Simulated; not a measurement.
# Timings for AlGeSiH6: MP2 and CCSD(T)

AlGeSiH6 (SMILES [AlH2][SiH2][GeH2]) has 9 atoms, and is taken here as neutral and with spin multiplicity 2. A run at the CCSD(T)/def2-SVP level (98 basis functions) finished in 17 s, on 2 threads of an Intel Xeon Platinum 8259CL (Cascade Lake).

Neighbour distances include: Ge–Si 2.37 Å, Al–Si 2.42 Å, Ge–H 1.55 Å, Si–H 1.49 Å. Single points, computed with an electronic-structure code. Settings: unrestricted. Each run used 2 threads of an Intel Xeon Platinum 8259CL (Cascade Lake).

| Method | Basis | Energy (hartree) | Correlation energy (hartree) | Wall time | Notes |
| --- | --- | --- | --- | --- | --- |
| MP2 | def2-TZVPP (216 functions) | −2610.13084 | −0.45234 | 9.0 s | 19 frozen orbitals |
| CCSD(T) | def2-SVP (98 functions) | −2609.67321 | −0.44667 | 17 s | 19 frozen orbitals |

No ratio is drawn from the two times, since the runs differ in settings.

The CCSD(T)/def2-SVP run was launched with `dft run input.yaml --threads 2 --pin off --max-ram 4350MiB --events-out events.jsonl --progress --plain --runs-dir runs`.

Each time is the wall time of a single run on a shared host, where other jobs can slow it. The times of the program are those of a development build of December 2026. Unless noted, its times include a search for a lower state from other starts. Results belong to these settings; their convergence is not shown here.
